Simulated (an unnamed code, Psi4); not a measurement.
# C2H3BF: results and run times by method

C2H3BF has 7 atoms, and is taken here with a charge of −1 and with spin multiplicity 1. A run at the CCSD(T)/def2-SVPD level (107 basis functions) finished in the unnamed code, on 2 threads of an AMD EPYC (Zen 3).

Neighbour distances include: B–F 1.34 Å, C–C 1.28 Å, B–C 1.48 Å, C–H 1.08 to 1.09 Å. Single points, computed with Psi4 1.11.

| Method | Basis | Energy (hartree) | Correlation energy (hartree) | HOMO–LUMO gap (eV) | Wall time | Hardware | Notes |
| --- | --- | --- | --- | --- | --- | --- | --- |
| PBE | def2-SVPD (107 functions) | −202.33833 | – | 2.51 | 18 s | 1 thread, AMD EPYC 9R45 (Zen 5) | also forces |
| TPSS | def2-SVPD (107 functions) | −202.61037 | – | 2.66 | 38 s | 1 thread, AMD EPYC 9R45 (Zen 5) |  |
| HF | def2-SVPD (107 functions) | −201.44274 | – | 7.71 | 3.9 s | 1 thread, AMD EPYC 9R45 (Zen 5) |  |
| B3LYP | 6-31G* (66 functions) | −202.70543 | – | 5.26 | 13 s | 1 thread, Intel Xeon Platinum 8375C (Ice Lake) | Cartesian functions; also forces |
| HSE06 | def2-SVPD (107 functions) | −202.36800 | – | 3.38 | 63 s | 1 thread, Intel Xeon Platinum 8375C (Ice Lake) | also forces |
| ωB97M-V | def2-SVPD (107 functions) | −202.50106 | – | 6.81 | 2.2 min | 1 thread, Intel Xeon Platinum 8488C (Sapphire Rapids) |  |
| B2PLYP | def2-SVPD (107 functions) | −202.39134 | – | – | 20 s | 1 thread, Intel Xeon Platinum 8488C (Sapphire Rapids) | 4 frozen orbitals; density fitting for correlation |
| MP2 | def2-SVPD (107 functions) | −202.00875 | −0.56601 | – | 7.2 s | 1 thread, AMD EPYC 9R45 (Zen 5) | 4 frozen orbitals |

No ratio to PBE/def2-SVPD is drawn for the higher levels, since the runs differ in hardware or settings. The highest filled level lies above zero in at least one run, where the extra charge is then held only by the finite basis.

Another geometry was used too. Neighbour distances include: B–F 1.42 Å, C–C 1.33 Å, B–C 1.44 Å, C–H 1.11 Å. Single points, run with the unnamed code. Each run used 2 threads of an AMD EPYC (Zen 3).

| Method | Basis | Energy (hartree) | Correlation energy (hartree) | HOMO–LUMO gap (eV) | Notes |
| --- | --- | --- | --- | --- | --- |
| PBE0 | def2-TZVPD (178 functions) | −202.58188 | – | 3.75 | also forces |
| MP2 | def2-TZVPPD (202 functions) | −202.37027 | −0.68908 | – | 4 frozen orbitals |
| CCSD(T) | def2-SVPD (107 functions) | −202.07188 | −0.62223 | – | 4 frozen orbitals |

No ratio to PBE0/def2-TZVPD is drawn for MP2/def2-TZVPPD or CCSD(T)/def2-SVPD, since the runs differ in settings. The highest filled level lies above zero in at least one run, where the extra charge is then held only by the finite basis.

The CCSD(T)/def2-SVPD run was launched with `dft run input.yaml --threads 2 --pin off --max-ram 4350MiB --events-out events.jsonl --progress --plain --runs-dir runs`.

Times are wall-clock times, each measured once on a shared host, where other jobs can slow it. The unnamed code was a development build of December 2026. Results belong to these settings; their convergence is not shown here.
